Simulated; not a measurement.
# The cost of calculations on C5H

C5H (SMILES C#C[C]1C#C1) has 6 atoms, and is taken here as neutral and with spin multiplicity 2. A geometry optimisation at the MP2/def2-TZVPP level (169 basis functions) finished in 2.3 min, on 2 threads of an Arm Neoverse V2.

Neighbour distances at the start: C–C 1.23 to 1.41 Å, C–H 1.08 Å. Geometry optimisations, run with an electronic-structure code. Settings: unrestricted.

| Method | Basis | Energy (hartree) | Dipole (D) | Wall time | Hardware | Notes |
| --- | --- | --- | --- | --- | --- | --- |
| PBE-D4 | def2-SVP (75 functions) | −190.46139 | 3.67 | 6.8 s | 2 threads, Arm Neoverse V2 |  |
| r²SCAN-D4 | def2-TZVPP (169 functions) | −190.79332 | 3.77 | 24 s | 4 threads, Arm Neoverse V1 |  |
| HF | 6-31G* (77 functions) | −189.64858 | 3.39 | 20 s | 2 threads, Arm Neoverse V2 |  |
| B3LYP-D4 | def2-TZVPP (169 functions) | −190.91520 | 3.64 | 17 s | 4 threads, Arm Neoverse V1 |  |
| PBE0-D4 | def2-TZVPP (169 functions) | −190.66892 | 3.65 | 16 s | 4 threads, Arm Neoverse V2 |  |
| B2PLYP | def2-TZVPP (169 functions) | −190.74117 | – | 71 s | 4 threads, Arm Neoverse V1 | 5 frozen orbitals |

No ratio to PBE-D4/def2-SVP is drawn for the higher levels, since the runs differ in hardware and settings.

Neighbour distances at the start: C–C 1.21 to 1.38 Å, C–H 1.07 Å. Geometry optimisation, computed with an electronic-structure code. Settings: def2-TZVPP (169 functions); unrestricted. MP2 (5 frozen orbitals) took 2.3 min on 2 threads of an Arm Neoverse V2. Result: energy −190.40671 hartree, correlation energy −0.69216 hartree.

The MP2/def2-TZVPP run was launched with `dft run input.yaml --threads 2 --pin off --max-ram 5120MiB --backend cpu --events-out ev --progress --plain --runs-dir out`.

Times are wall-clock times, each measured once on a shared host, where other jobs can slow it. The program was a development build of December 2026, and later builds may differ in speed. Unless noted, its times include a search for a lower state from other starts. The results hold for the settings shown, and need not be converged.
